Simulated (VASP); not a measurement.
The cost of calculations on B17BiN18

The system is a supercell of composition B17BiN18. A run at the r²SCAN level (36 atoms, 3×3×3 k mesh) needed 16 min in VASP, with 1 MPI rank on an Intel Xeon Platinum 8488C (Sapphire Rapids).

Cell: 36 atoms, edges of 7.495, 7.495 and 6.636 Å, angles of 90°, 90° and 120°, 8.97 Å³ per atom. Single points with forces and stress, computed with VASP 6.6.1. Settings: a 3×3×3 k mesh; no spin polarisation.

Method  Basis                     Gap (eV)  Pressure (GPa)  Largest force (eV/Å)  Wall time  Hardware                                                 Notes
PBE     PAW (B, Bi_d, N), 520 eV  0.05      28.6            0.096                 3.0 min    1 MPI rank, Intel Xeon 6975P-C (Granite Rapids)          also fields on a grid
r²SCAN  PAW (B, Bi_d, N), 580 eV  0.01      25.5            0.289                 16 min     1 MPI rank, Intel Xeon Platinum 8488C (Sapphire Rapids)  also field gradients

No ratio is drawn from the two times, since the runs differ in hardware and settings. The time of r²SCAN includes a first step with PBE, which took 5.2 min. A busy host probably lengthened the run of r²SCAN.

Each step of the r²SCAN run was launched with:
    mpirun -np 1 vasp_std > vasp.out

Times are wall-clock times, each measured once on a host shared with other jobs, which makes it rough. Gaps lie between the cell's highest filled and lowest empty level on the k mesh. The results hold for the settings shown, and need not be converged.
